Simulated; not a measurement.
# SnSiNH2F at 3 levels of theory: results, times and hardware

SnSiNH2F (SMILES F[SiH]1[NH][Sn]1) has 6 atoms, and is taken here as neutral and with spin multiplicity 1. A run at the CCSD(T)/def2-TZVP level (161 basis functions) needed 59 s, on 2 threads of an AMD EPYC 7R43 (Zen 3). Every run below took under a minute.

Neighbour distances include: Sn–Si 2.55 Å, Sn–N 2.09 Å, Si–F 1.64 Å, Si–N 1.72 Å. Single points, run with an electronic-structure code. Settings: core potential. Hardware for each run: 2 threads of an AMD EPYC 7R43 (Zen 3).

| Method | Basis | Energy (hartree) | Correlation energy (hartree) | HOMO–LUMO gap (eV) | Dipole (D) | Wall time | Notes |
| --- | --- | --- | --- | --- | --- | --- | --- |
| PBE0 | def2-TZVPD (194 functions) | −659.47448 | – | 3.49 | 2.77 | 6.6 s | also forces |
| CCSD(T) | def2-TZVP (161 functions) | −658.39637 | −0.91263 | – | – | 59 s | 11 frozen orbitals |

No cost ratio is given, since the runs differ in settings.

Another geometry was used too. Neighbour distances include: Sn–Si 2.51 Å, Sn–N 2.01 Å, Si–F 1.63 Å, Si–N 1.76 Å. Single point, run with an electronic-structure code. Settings: def2-SVP (82 functions); no search from other starts; core potential. r²SCAN-D4 took 1.4 s on 2 threads of an AMD EPYC 7R43 (Zen 3). Result: energy −659.41372 hartree, HOMO–LUMO gap 2.49 eV.

The CCSD(T)/def2-TZVP run was launched with `dft run input.yaml --threads 2 --pin off --max-ram 4350MiB --events-out events.jsonl --progress --plain --runs-dir runs`.

Times are wall-clock times, each measured once on a host shared with other jobs, which makes it rough. The times of the program are those of a development build of December 2026. Unless noted, its times include a search for a lower state from other starts. The results hold for the settings shown, and need not be converged.
